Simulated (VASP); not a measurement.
# LiOs at 2 levels of theory: results, times and hardware

The system is a crystal of composition LiOs. A relaxation of cell and atoms at the r²SCAN level (2 atoms, 6×6×6 k mesh) needed 48 s in VASP, with 1 MPI rank on an Intel Xeon Platinum 8488C (Sapphire Rapids). Every run below took under a minute.

Starting cell: 2 atoms, space group Pm-3m, edges of 2.967 Å, angles of 90°, 13.06 Å³ per atom. Relaxation of cell and atoms, computed with VASP 6.6.1. Settings: plane waves to 600 eV with PAW (Li_sv, Os); a 6×6×6 k mesh; no spin polarisation. r²SCAN took 48 s with 1 MPI rank on an Intel Xeon Platinum 8488C (Sapphire Rapids). Result: relaxed volume 11.88 Å³/atom, no gap.

The time of r²SCAN includes a first step with PBE, which took 3.1 s.

Another cell: 2 atoms, space group Pm-3m, edges of 2.850 Å, angles of 90°, 11.57 Å³ per atom. Single point with fields on a grid, computed with VASP 6.6.1. Settings: plane waves to 750 eV with PAW (Li_sv, Os); a 14×14×14 k mesh; no spin polarisation. PBEsol took 25 s with 1 MPI rank on an Intel Xeon. Result: no gap, pressure 0.3 GPa.

Each step of the r²SCAN run was launched with `mpirun -np 1 vasp_std > vasp.out`.

Each time is the wall time of a single run on a shared host, where other jobs can slow it. The results hold for the settings shown, and need not be converged.
